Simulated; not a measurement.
# Timings for CH4ClSn: PBE, CCSD(T) and more

CH4ClSn has 7 atoms, and is taken here with a charge of +1 and with spin multiplicity 1. A run at the CCSD(T)/def2-TZVPP level (179 basis functions) finished in 78 s, on 2 threads of an Arm Neoverse V2.

Neighbour distances: Sn–Cl 2.82 Å, C–Cl 1.62 Å, Sn–H 1.68 to 1.69 Å, Cl–H 1.42 Å. Single points, computed with an electronic-structure code. Settings: def2-TZVPP (179 functions); core potential. Each run used 2 threads of an Arm Neoverse V2.
- PBE-D4: 3.0 s; energy −714.20744 hartree
- r²SCAN-D4: 6.0 s; energy −714.46682 hartree
- B3LYP-D4: 2.8 s; energy −714.54227 hartree
- PBE0-D4: 3.2 s; energy −714.24339 hartree, HOMO–LUMO gap 2.95 eV
- ωB97M-V: 10 s; energy −714.33437 hartree
- CCSD(T) (10 frozen orbitals): 78 s; energy −713.21780 hartree, correlation energy −0.73605 hartree

With matching settings and hardware, r²SCAN-D4 took about 2.0 times as long as PBE-D4, ωB97M-V about 3.4 times and CCSD(T) about 26 times.

The CCSD(T) run was launched with `dft run in.yaml --threads 2 --pin off --events-out ev --progress --plain --max-ram 4352MiB`.

Each time is the wall time of a single run on a host shared with other jobs, which makes it rough. The times of the program are those of a development build of December 2026. Unless noted, its times include a search for a lower state from other starts. The results hold for the settings shown, and need not be converged.
